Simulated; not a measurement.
# What LDA and CCSD(T) cost for CH7FGeSi

CH7FGeSi (SMILES [CH3][GeH2][SiH2]F) has 11 atoms, and is taken here as neutral and with spin multiplicity 1. A run at the CCSD(T)/def2-TZVPP level (250 basis functions) finished in 3.5 min, on 4 threads of an Arm Neoverse V1. Every run below took under five minutes.

Neighbour distances include: Ge–Si 2.38 Å, Ge–C 1.96 Å, Si–F 1.61 Å, Ge–H 1.54 Å. Single points, run with an electronic-structure code. Each run used 4 threads of an Arm Neoverse V1.

| Method | Basis | Energy (hartree) | Correlation energy (hartree) | HOMO–LUMO gap (eV) | Dipole (D) | Wall time | Notes |
| --- | --- | --- | --- | --- | --- | --- | --- |
| LDA | def2-TZVPP (250 functions) | −2503.40959 | – | 5.42 | – | 1.3 s |  |
| revPBE-D4 | def2-TZVPP (250 functions) | −2508.53776 | – | 5.63 | – | 2.1 s |  |
| B97M-V | def2-TZVPP (250 functions) | −2508.29367 | – | 6.09 | – | 10 s |  |
| r²SCAN-D4 | def2-TZVPP (250 functions) | −2508.68747 | – | 6.17 | 1.28 | 5.5 s | also forces |
| HSE06-D4 | def2-TZVPP (250 functions) | −2508.24813 | – | 6.81 | – | 5.5 s |  |
| LC-ωPBE | def2-TZVPP (250 functions) | −2508.35250 | – | 12.33 | – | 3.7 s |  |
| PBE0-D4 | def2-TZVPP (250 functions) | −2508.26189 | – | 7.58 | – | 3.5 s |  |
| PBE-QIDH | def2-TZVPP (250 functions) | −2507.82964 | – | – | – | 8.0 s | 16 frozen orbitals |
| MP2 | def2-QZVPP (483 functions) | −2507.00494 | −1.12640 | – | – | 25 s | 16 frozen orbitals |
| RPA@PBE | def2-TZVPP (250 functions) | −2507.10389 | −1.35082 | – | – | 5.5 s | 16 frozen orbitals |
| CCSD(T) | def2-TZVPP (250 functions) | −2506.70669 | −0.88623 | – | – | 3.5 min | 16 frozen orbitals |

At the same numerical settings on the same kind of machine, PBE-QIDH/def2-TZVPP took about 6.2 times as long as LDA/def2-TZVPP, RPA@PBE/def2-TZVPP about 4.2 times and CCSD(T)/def2-TZVPP about 160 times. No ratio to LDA/def2-TZVPP is drawn for r²SCAN-D4/def2-TZVPP or MP2/def2-QZVPP, since the runs differ in settings.

The CCSD(T)/def2-TZVPP run was launched with `dft run in.yaml --threads 4 --pin off --events-out ev --progress --plain --max-ram 10444MiB`.

Each time is the wall time of a single run on a host shared with other jobs, which makes it rough. The times of the program are those of a development build of December 2026. Unless noted, its times include a search for a lower state from other starts. The results hold for the settings shown, and need not be converged.
